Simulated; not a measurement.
Na4 at 11 levels of theory: results, times and hardware

Na4 has 4 atoms, and is taken here with a charge of +1 and with spin multiplicity 2. A run at the CCSD(T)/def2-TZVPP level (128 basis functions) finished in 81 s, on 4 threads of an Arm Neoverse V1, building on an earlier run. Every run below took under five minutes.

Neighbour distances: Na–Na 3.27 to 3.65 Å. Single points, computed with an electronic-structure code. Settings: unrestricted; no search from other starts. Hardware for each run: 4 threads of an Arm Neoverse V1.

Method    Basis                       Energy (hartree)  Correlation energy (hartree)  Wall time  Notes
LDA       def2-TZVP (128 functions)   −645.62909        –                             1.0 s      started from an earlier run
PBE       def2-TZVP (128 functions)   −648.55611        –                             2.3 s      started from an earlier run
r²SCAN    def2-TZVP (128 functions)   −648.89093        –                             6.5 s      started from an earlier run; also forces
HF        6-31G (52 functions)        −647.24569        –                             0.30 s
LC-ωPBE   def2-TZVP (128 functions)   −648.73946        –                             3.4 s      started from an earlier run
r²SCAN0   def2-TZVP (128 functions)   −648.86403        –                             6.5 s      started from an earlier run
ωB97X-V   def2-TZVP (128 functions)   −648.86593        –                             8.0 s      started from an earlier run
PBE-QIDH  def2-TZVP (128 functions)   −648.46162        –                             3.3 s      4 frozen orbitals; started from an earlier run
MP2       def2-TZVP (128 functions)   −647.96518        −0.67581                      1.5 s      4 frozen orbitals; started from an earlier run
RPA@PBE   def2-TZVP (128 functions)   −648.31386        −1.04368                      3.5 s      4 frozen orbitals; started from an earlier run
CCSD(T)   def2-TZVPP (128 functions)  −648.00606        −0.71669                      81 s       4 frozen orbitals; started from an earlier run

No ratio to PBE/def2-TZVP is drawn for the higher levels, because of different settings or a start from an earlier run.

The CCSD(T)/def2-TZVPP run was launched with:
    dft run in.yaml --threads 4 --pin off --events-out ev --progress --plain --max-ram 3916MiB

Times are wall-clock times, each measured once on a host shared with other jobs, which makes it rough. The times of the program are those of a development build of December 2026. The results hold for the settings shown, and need not be converged.
